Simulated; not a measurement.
# The cost of calculations on RbIn3Cl4

The system is a crystal of composition RbIn3Cl4. A run at the r²SCAN level (8 atoms, 6×6×6 k mesh) took 58 s, on 1 thread of an Arm Neoverse V1. Every run below took under a minute.

Cell: 8 atoms, space group I4/mmm, edges of 7.983 Å, angles of 131.8°, 131.8° and 70.5°, 34.62 Å³ per atom. Single points, computed with an electronic-structure code. Settings: a 6×6×6 k mesh; no spin polarisation. Each one ran with 1 thread of an Arm Neoverse V1.
- PBE (plane waves to 420 eV with PAW; started from an earlier run; also analysis of states): 32 s; gap 1.96 eV
- r²SCAN (plane waves to 500 eV with PAW; also forces and stress): 58 s; gap 2.15 eV, pressure −0.7 GPa, largest force 0.005 eV/Å

No cost ratio is given, since the runs differ in settings.

The r²SCAN run was launched with `dft run input.yaml --threads 1 --pin off --max-ram 2560MiB --backend cpu --events-out ev --progress --plain --runs-dir out`.

Each time is the wall time of a single run on a host shared with other jobs, which makes it rough. The program was a development build of December 2026, and later builds may differ in speed. Gaps are read on the k mesh, which can miss the band edges. The results hold for the settings shown, and need not be converged.
